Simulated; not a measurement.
Timings for MgSi216: PBE and HSE06

The system is a supercell of composition MgSi216 with a charge of +1 per cell. A run at the HSE06 level (217 atoms, 1×1×1 shifted k mesh) needed 8.7 min, on one NVIDIA GB200 GPU and 8 threads of an Arm Neoverse V2. Every run below took under ten minutes.

Cell: 217 atoms, edges of 16.298 Å, angles of 90°, 19.95 Å³ per atom. Single point with forces, populations and analysis of states, computed with an electronic-structure code. Settings: plane waves to 420 eV with PAW; a 1×1×1 shifted k mesh; spin-polarised; symmetry off. HSE06 took 8.7 min on one NVIDIA GB200 GPU and 8 threads of an Arm Neoverse V2. Result: largest force 0.095 eV/Å.

At one k point in this cell, the results of HSE06 may be off.

Another structure of this composition, at the start: 217 atoms, edges of 16.409 Å, angles of 90°, 20.36 Å³ per atom. Relaxation of the atoms, run with an electronic-structure code. Settings: plane waves to 420 eV with PAW (an earlier set); a 1×1×1 k mesh; spin-polarised; total moment held. PBE took 16 s on one NVIDIA H100 GPU and 4 threads of an AMD EPYC 7R13 (Zen 3). Result: gap 0.05 eV, net moment 1.00 μB.

The HSE06 run was launched with:
    dft run in.yaml --threads 8 --pin off --max-ram 118750MiB --runs-dir r --events-out ev --progress --plain --backend cuda --devices 0, --max-vram 170GiB

Times are wall-clock times, each measured once on a shared host, where other jobs can slow it. Other jobs may have used the GPU too. The times of the program are those of a development build of December 2026. With spin, its times can include a search for a lower state. Gaps lie between the cell's highest filled and lowest empty level on the k mesh. Results belong to these settings; their convergence is not shown here.
